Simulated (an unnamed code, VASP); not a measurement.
The cost of calculations on BeCAs2

The system is a crystal of composition BeCAs2. A run at the HSE06 level (4 atoms, 4×4×4 k mesh) took 23 s in the unnamed code, on 4 threads of an Arm Neoverse N1.

Cell: 4 atoms, space group R3m, edges of 6.040 Å, angles of 33.1°, 14.66 Å³ per atom. Single points, run with the unnamed code. Settings: no spin polarisation.

Method  Basis        k mesh  Gap (eV)  Pressure (GPa)  Largest force (eV/Å)  Wall time  Hardware                    Notes
PBE     PAW, 420 eV  6×6×6   none      –               –                     86 s       4 threads, Arm Neoverse V1  also optical spectra
r²SCAN  PAW, 500 eV  6×6×6   none      0.1             0.093                 5.8 s      4 threads, Arm Neoverse N1  also forces and stress
HSE06   PAW, 420 eV  4×4×4   none      −0.8            0.517                 23 s       4 threads, Arm Neoverse N1  also forces and stress

No ratio to PBE is drawn for r²SCAN or HSE06, since the runs differ in hardware and settings.

Starting cell: 4 atoms, space group R3m, edges of 6.076 Å, angles of 33.2°, 14.95 Å³ per atom. Relaxation of cell and atoms, computed with VASP 6.6.1. Settings: plane waves to 660 eV with PAW (As, Be, C); an 8×8×8 k mesh; no spin polarisation; r²SCAN. Result: relaxed volume 14.69 Å³/atom, no gap.

r²SCAN includes a first relaxation with PBE.

The HSE06 run was launched with:
    dft run input.yaml --threads 4 --pin off --max-ram 3686MiB --backend cpu --events-out ev --progress --plain --runs-dir out

Each time is the wall time of a single run on a host shared with other jobs, which makes it rough. The unnamed code was a development build of December 2026, and later builds may differ in speed. The 4×4×4 mesh is coarse, and a denser one would cost more. Results belong to these settings; their convergence is not shown here.
